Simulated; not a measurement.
# InAlH2F2: results and run times by method

InAlH2F2 (SMILES [F][AlH-]([F])[InH+]) has 6 atoms, and is taken here as neutral and with spin multiplicity 1. A run at the CCSD(T)/def2-TZVP level (161 basis functions) took 41 s, on 2 threads of an Intel Xeon Platinum 8259CL (Cascade Lake). Every run below took under a minute.

Neighbour distances: In–Al 2.82 Å, Al–F 1.66 Å, In–H 1.91 Å, Al–H 1.51 Å. Single points, computed with an electronic-structure code. Each one ran with 2 threads of an Intel Xeon Platinum 8259CL (Cascade Lake).

| Method | Basis | Energy (hartree) | HOMO–LUMO gap (eV) | Wall time | Notes |
| --- | --- | --- | --- | --- | --- |
| r²SCAN-D4 | def2-SVP (82 functions) | −633.30207 | 3.24 | 1.5 s | no search from other starts; core potential |
| HF | STO-3G (48 functions) | −6119.14330 | – | 0.67 s |  |

No ratio is drawn from the two times, since the runs differ in settings.

Another geometry was used too. Neighbour distances: In–Al 2.74 Å, Al–F 1.67 to 1.73 Å, In–H 1.77 Å, Al–H 1.58 Å. Single point, run with an electronic-structure code. Settings: def2-TZVP (161 functions); core potential. CCSD(T) (11 frozen orbitals) took 41 s on 2 threads of an Intel Xeon Platinum 8259CL (Cascade Lake). Result: energy −632.30691 hartree, correlation energy −0.89241 hartree.

The CCSD(T)/def2-TZVP run was launched with `dft run input.yaml --threads 2 --pin off --max-ram 4350MiB --events-out events.jsonl --progress --plain --runs-dir runs`.

Each time is the wall time of a single run on a host shared with other jobs, which makes it rough. The times of the program are those of a development build of December 2026. Unless noted, its times include a search for a lower state from other starts. Results belong to these settings; their convergence is not shown here.
